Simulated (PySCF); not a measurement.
# C9H8OSi at 2 levels of theory: results, times and hardware

C9H8OSi (SMILES O=Cc1cccc2c1C=C[SiH2]2) has 19 atoms, and is taken here as neutral and with spin multiplicity 1. An NMR calculation at the PBE0/pcSseg-1 level (234 basis functions) needed 93 s in PySCF, on 1 thread of an Arm Neoverse N1. Every run below took under ten minutes.

Neighbour distances include: Si–C 1.87 to 1.88 Å, C–O 1.21 Å, C–C 1.35 to 1.48 Å, Si–H 1.49 Å. NMR calculations, computed with PySCF 2.14.0 (with in-house routines). Settings: density fitting. Hardware for each run: 1 thread of an Arm Neoverse N1.
- PBE (pcSseg-2, 515 functions): 7.4 min; mean C shielding 29.0 ppm, mean H shielding 23.55 ppm, HOMO–LUMO gap 2.92 eV
- PBE0 (pcSseg-1, 234 functions; continuum solvent, dimethylsulfoxide): 93 s; mean C shielding 35.9 ppm, mean H shielding 23.66 ppm, HOMO–LUMO gap 4.91 eV

No cost ratio is given, since the runs differ in settings.

Each time is the wall time of a single run on a shared host, where other jobs can slow it. The results hold for the settings shown, and need not be converged.
